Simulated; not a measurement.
# Timings for Au2F: PBE, RPA@PBE and more

Au2F has 3 atoms, and is taken here with a charge of +1 and with spin multiplicity 5, which need not be its ground state. A run at the RPA@PBE/def2-TZVP level (111 basis functions) finished in 3.4 s, on 4 threads of an Arm Neoverse V1, building on an earlier run. Every run below took under a minute.

Neighbour distances: Au–F 2.17 Å. Single points, computed with an electronic-structure code. Settings: def2-TZVP (111 functions); unrestricted; no search from other starts; core potential; started from an earlier run. Hardware for each run: 4 threads of an Arm Neoverse V1.

| Method | Energy (hartree) | Correlation energy (hartree) | Wall time | Notes |
| --- | --- | --- | --- | --- |
| BLYP-D4 | −370.85737 | – | 2.4 s |  |
| PBE-D4 | −370.86738 | – | 2.2 s |  |
| r²SCAN-D4 | −370.95096 | – | 4.6 s |  |
| r²SCANh-D4 | −370.89446 | – | 6.5 s |  |
| ωB97M-V | −370.66949 | – | 29 s |  |
| ωB97X-V | −370.75879 | – | 21 s |  |
| RPA@PBE | −369.98393 | −1.43968 | 3.4 s | 1 frozen orbital |

No ratio to PBE-D4 is drawn for the higher levels, because of a start from an earlier run.

The RPA@PBE run was launched with `dft run in.yaml --threads 4 --pin off --events-out ev --progress --plain --max-ram 3916MiB`.

Each time is the wall time of a single run on a host shared with other jobs, which makes it rough. The times of the program are those of a development build of December 2026. Results belong to these settings; their convergence is not shown here.
